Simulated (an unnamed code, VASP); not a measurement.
# Si64N2 at 2 levels of theory: results, times and hardware

The system is a supercell of composition Si64N2. A relaxation of the atoms at the r²SCAN level (66 atoms, 2×2×2 shifted k mesh) needed 4.0 min in the unnamed code, on 8 threads of an Intel Xeon Platinum 8488C (Sapphire Rapids).

Starting cell: 66 atoms, edges of 10.888 Å, angles of 90°, 19.56 Å³ per atom. Relaxation of the atoms, run with the unnamed code. Settings: plane waves to 500 eV with PAW; a 2×2×2 shifted k mesh; no spin polarisation. r²SCAN took 4.0 min on 8 threads of an Intel Xeon Platinum 8488C (Sapphire Rapids). Result: gap 1.12 eV.

Another structure of this composition: 66 atoms, edges of 10.939 Å, angles of 90°, 19.84 Å³ per atom. Single point with forces, stress and fields on a grid, run with VASP 6.6.1. Settings: plane waves to 520 eV with PAW (N, Si); a 2×2×2 shifted k mesh; no spin polarisation; PBE on one NVIDIA H100 GPU and 1 MPI rank on an Intel Xeon Platinum 8481C (Sapphire Rapids). Result: gap 0.93 eV, pressure 1.0 GPa, largest force 0.016 eV/Å.

The r²SCAN run was launched with `dft run input.yaml --threads 8 --pin off --max-ram 16384MiB --backend cpu --events-out ev --progress --plain --runs-dir out`.

Each time is the wall time of a single run on a host shared with other jobs, which makes it rough. The unnamed code was a development build of December 2026, and later builds may differ in speed. Gaps lie between the cell's highest filled and lowest empty level on the k mesh. Results belong to these settings; their convergence is not shown here.
